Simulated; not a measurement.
# What HF and r²SCAN cost for CH3GeLiSn

CH3GeLiSn has 7 atoms, and is taken here as neutral and with spin multiplicity 1. A run at the r²SCAN-D4/def2-SVP level (96 basis functions) needed 2.8 s, on 2 threads of an Arm Neoverse V1. Every run below took under ten seconds.

Neighbour distances include: Sn–C 2.20 Å, Li–Sn 3.33 Å, Ge–C 1.81 Å, Li–Ge 2.77 Å. Single points, run with an electronic-structure code. Each run used 2 threads of an Arm Neoverse V1.
- r²SCAN-D4 (def2-SVP, 96 functions; no search from other starts; core potential): 2.8 s; energy −2338.35796 hartree
- HF (STO-3G, 58 functions): 0.64 s; energy −8061.42525 hartree

No ratio is drawn from the two times, since the runs differ in settings.

The r²SCAN-D4/def2-SVP run was launched with `dft run input.yaml --threads 2 --pin off --max-ram 4350MiB --events-out events.jsonl --progress --plain --runs-dir runs`.

Each time is the wall time of a single run on a shared host, where other jobs can slow it. The times of the program are those of a development build of December 2026. Unless noted, its times include a search for a lower state from other starts. Results belong to these settings; their convergence is not shown here.
